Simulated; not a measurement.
# What PBE and r²SCAN cost for Cr3GeN

The system is a crystal of composition Cr3GeN. A run at the r²SCAN level (5 atoms, 8×8×8 k mesh) took 21 s, on 1 thread of an Arm Neoverse N1. Every run below took under a minute.

Cell: 5 atoms, space group Pm-3m, edges of 3.817 Å, angles of 90°, 11.12 Å³ per atom. Single points with forces and stress, computed with an electronic-structure code. Settings: no spin polarisation.
- PBE (plane waves to 420 eV with PAW; 6×6×6 mesh): 2.6 s on 1 thread of an Arm Neoverse V1; no gap, pressure 0.0 GPa
- r²SCAN (plane waves to 500 eV with PAW; 8×8×8 mesh): 21 s on 1 thread of an Arm Neoverse N1; no gap, pressure −4.7 GPa

No ratio is drawn from the two times, since the runs differ in hardware and settings.

The r²SCAN run was launched with `dft run input.yaml --threads 1 --pin off --max-ram 2560MiB --backend cpu --events-out ev --progress --plain --runs-dir out`.

Times are wall-clock times, each measured once on a shared host, where other jobs can slow it. The times of the program are those of a development build of December 2026. The results hold for the settings shown, and need not be converged.
